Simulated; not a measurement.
# The cost of calculations on CH7N3O

CH7N3O (SMILES NC(N)(N)O) has 12 atoms, and is taken here as neutral and with spin multiplicity 1. A run at the CCSD(T)/def2-SVP level (105 basis functions) needed 12 s, on 2 threads of an Arm Neoverse V1. Every run below took under a minute.

Neighbour distances: C–O 1.42 Å, C–N 1.45 to 1.47 Å, O–H 0.97 Å, N–H 1.02 Å. Single points, run with an electronic-structure code. Each one ran with 2 threads of an Arm Neoverse V1.

| Method | Basis | Energy (hartree) | Correlation energy (hartree) | HOMO–LUMO gap (eV) | Dipole (D) | Wall time | Notes |
| --- | --- | --- | --- | --- | --- | --- | --- |
| PBE0 | def2-TZVPD (251 functions) | −281.61339 | – | 6.91 | 1.79 | 8.7 s | also forces |
| MP2 | def2-TZVPP (253 functions) | −281.33644 | −1.05814 | – | – | 6.3 s | 5 frozen orbitals |
| CCSD(T) | def2-SVP (105 functions) | −280.85225 | −0.90758 | – | – | 12 s | 5 frozen orbitals |

No ratio to PBE0/def2-TZVPD is drawn for MP2/def2-TZVPP or CCSD(T)/def2-SVP, since the runs differ in settings.

Neighbour distances at the start: C–O 1.36 Å, C–N 1.34 to 1.44 Å, O–H 0.97 Å, N–H 0.95 to 1.08 Å. Geometry optimisations, run with an electronic-structure code.

| Method | Basis | Energy (hartree) | Dipole (D) | Wall time | Hardware |
| --- | --- | --- | --- | --- | --- |
| revPBE-D4 | 6-31G* (89 functions) | −281.72311 | 1.13 | 32 s | 1 thread, Arm Neoverse V2 |
| PBE0-D4 | def2-SVP (105 functions) | −281.29025 | 1.05 | 12 s | 2 threads, AMD EPYC 9R45 (Zen 5) |

No cost ratio is given, since the runs differ in hardware and settings.

Another geometry was used too. Neighbour distances: C–O 1.41 Å, C–N 1.44 to 1.46 Å, O–H 0.96 Å, N–H 1.01 Å. Single point, computed with an electronic-structure code. Settings: def2-SVP (105 functions); no search from other starts. r²SCAN-D4 took 1.9 s on 2 threads of an Arm Neoverse V1. Result: energy −281.43964 hartree.

The CCSD(T)/def2-SVP run was launched with `dft run input.yaml --threads 2 --pin off --max-ram 4350MiB --events-out events.jsonl --progress --plain --runs-dir runs`.

Each time is the wall time of a single run on a shared host, where other jobs can slow it. The times of the program are those of a development build of December 2026. Unless noted, its times include a search for a lower state from other starts. Results belong to these settings; their convergence is not shown here.
